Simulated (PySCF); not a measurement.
How long does B3LYP take for C6H5F?

C6H5F (SMILES FC12C=CC1C=C2) has 12 atoms, and is taken here as neutral and with spin multiplicity 1. An NMR calculation at the B3LYP/pcSseg-1 level (144 basis functions) needed 12 s in PySCF, on 1 thread of an Arm Neoverse V1. Every run below took under a minute.

Neighbour distances: C–F 1.36 Å, C–C 1.34 to 1.56 Å, C–H 1.09 to 1.10 Å. NMR calculations, computed with PySCF 2.14.0 (with in-house routines). Settings: pcSseg-1 (144 functions); density fitting. Hardware for each run: 1 thread of an Arm Neoverse V1.

Method  Mean C shielding (ppm)  Mean H shielding (ppm)  HOMO–LUMO gap (eV)  Wall time
BLYP    44.5                    25.11                   4.35                19 s
OPBE    61.3                    24.89                   4.49                20 s
B3LYP   47.7                    25.09                   6.04                12 s
B97-2   55.8                    25.05                   6.19                12 s
PBE0    53.7                    24.89                   6.50                12 s

On like hardware and at like settings, PBE0 took about 0.62 times as long as BLYP. A ratio under one can come from fewer iterations or a quieter host.

Each time is the wall time of a single run on a host shared with other jobs, which makes it rough. The results hold for the settings shown, and need not be converged.
